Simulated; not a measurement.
How long does CCSD(T) take for C2H4FNaSn?

C2H4FNaSn has 9 atoms, and is taken here as neutral and with spin multiplicity 1. A run at the CCSD(T)/def2-SVP level (103 basis functions) needed 14 s, on 2 threads of an Arm Neoverse V2. Every run below took under a minute.

Neighbour distances include: Na–Sn 2.96 Å, Sn–F 2.16 Å, Sn–C 2.27 to 2.42 Å, Na–F 2.07 Å. Single points, computed with an electronic-structure code. Settings: core potential. Each run used 2 threads of an Arm Neoverse V2.

Method   Basis                       Energy (hartree)  Correlation energy (hartree)  HOMO–LUMO gap (eV)  Dipole (D)  Wall time  Notes
PBE0     def2-TZVPD (241 functions)  −554.89116        –                             3.35                5.74        9.6 s      also forces
MP2      def2-TZVPP (231 functions)  −553.91363        −1.10825                      –                   –           6.3 s      8 frozen orbitals
CCSD(T)  def2-SVP (103 functions)    −553.17290        −0.64401                      –                   –           14 s       8 frozen orbitals

No ratio to PBE0/def2-TZVPD is drawn for MP2/def2-TZVPP or CCSD(T)/def2-SVP, since the runs differ in settings.

The CCSD(T)/def2-SVP run was launched with:
    dft run input.yaml --threads 2 --pin off --max-ram 4350MiB --events-out events.jsonl --progress --plain --runs-dir runs

Each time is the wall time of a single run on a host shared with other jobs, which makes it rough. The times of the program are those of a development build of December 2026. Unless noted, its times include a search for a lower state from other starts. Results belong to these settings; their convergence is not shown here.
